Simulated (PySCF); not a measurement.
# C8H6N2 at 2 levels of theory: results, times and hardware

C8H6N2 (SMILES C=C(C#N)C(=C)C(=C)C#N) has 16 atoms, and is taken here as neutral and with spin multiplicity 1. A TDDFT calculation at the PBE0/def2-SVPD level (248 basis functions) took 57 s in PySCF, on 1 thread of an Arm Neoverse V1. Every run below took under a minute.

Neighbour distances: C–N 1.15 Å, C–C 1.34 to 1.47 Å, C–H 1.08 Å. NMR calculation, computed with PySCF 2.14.0 (with in-house routines). Settings: pcSseg-0 (102 functions); density fitting; continuum solvent, tetrahydrofuran. mPW1PW91 took 27 s on 1 thread of an Intel Xeon at 2.5 GHz. Result: mean C shielding 53.4 ppm, mean H shielding 26.33 ppm, HOMO–LUMO gap 5.56 eV.

Neighbour distances: C–N 1.15 Å, C–C 1.34 to 1.47 Å, C–H 1.08 Å. TDDFT calculation with polarisability, run with PySCF 2.14.0 (with in-house routines). Settings: def2-SVPD (248 functions); density fitting. PBE0 (6 singlets and 2 triplets) took 57 s on 1 thread of an Arm Neoverse V1. Result: lowest singlet excitation 4.51 eV, HOMO–LUMO gap 5.40 eV.

Times are wall-clock times, each measured once on a host shared with other jobs, which makes it rough. Results belong to these settings; their convergence is not shown here.
